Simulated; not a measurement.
Li2: results and run times by method

Li2 has 2 atoms, and is taken here with a charge of −1 and with spin multiplicity 4, which need not be its ground state. A run at the full CI/aug-cc-pVTZ level (92 basis functions) needed 16 s, on 1 thread of an Arm Neoverse V2. Every run below took under five minutes.

Neighbour distances: Li–Li 3.12 Å. Single points, computed with an electronic-structure code. Each run used 1 thread of an Arm Neoverse V2.

Method   Basis                       Energy (hartree)  Correlation energy (hartree)  Wall time  Notes
LDA      aug-cc-pVTZ (92 functions)  −14.70438         –                             8.5 s      unrestricted
PBE      aug-cc-pVTZ (92 functions)  −14.93759         –                             21 s       unrestricted
r²SCAN   aug-cc-pVTZ (92 functions)  −14.97440         –                             47 s       unrestricted; also forces
HF       aug-cc-pVTZ (92 functions)  −14.86969         –                             1.4 s      unrestricted
B3LYP    aug-cc-pVTZ (92 functions)  −14.99408         –                             20 s       unrestricted
r²SCANh  aug-cc-pVTZ (92 functions)  −14.97322         –                             46 s       unrestricted
ωB97M-V  aug-cc-pVTZ (92 functions)  −14.94504         –                             1.9 min    unrestricted; also forces
B2PLYP   aug-cc-pVTZ (92 functions)  −14.94400         –                             41 s       2 frozen orbitals; unrestricted
MP2      def2-TZVP (28 functions)    −14.91156         −0.06270                      0.21 s     no frozen orbitals; unrestricted; also forces
RPA@PBE  aug-cc-pVTZ (92 functions)  −14.92553         −0.06862                      28 s       2 frozen orbitals; unrestricted
CCSDT    def2-SVP (18 functions)     −14.83813         −0.00259                      0.45 s     2 frozen orbitals; unrestricted
full CI  aug-cc-pVTZ (92 functions)  −14.87726         –                             16 s       2 frozen orbitals; restricted open-shell

No ratio to PBE/aug-cc-pVTZ is drawn for the higher levels, because of different settings or searches for a lower state. The highest filled level lies above zero in at least one run, where the extra charge is then held only by the finite basis.

The full CI/aug-cc-pVTZ run was launched with:
    dft run in.yaml --threads 1 --pin off --events-out ev --progress --plain --max-ram 2393MiB

Each time is the wall time of a single run on a shared host, where other jobs can slow it. The times of the program are those of a development build of December 2026. Unless noted, its times include a search for a lower state from other starts. Results belong to these settings; their convergence is not shown here.
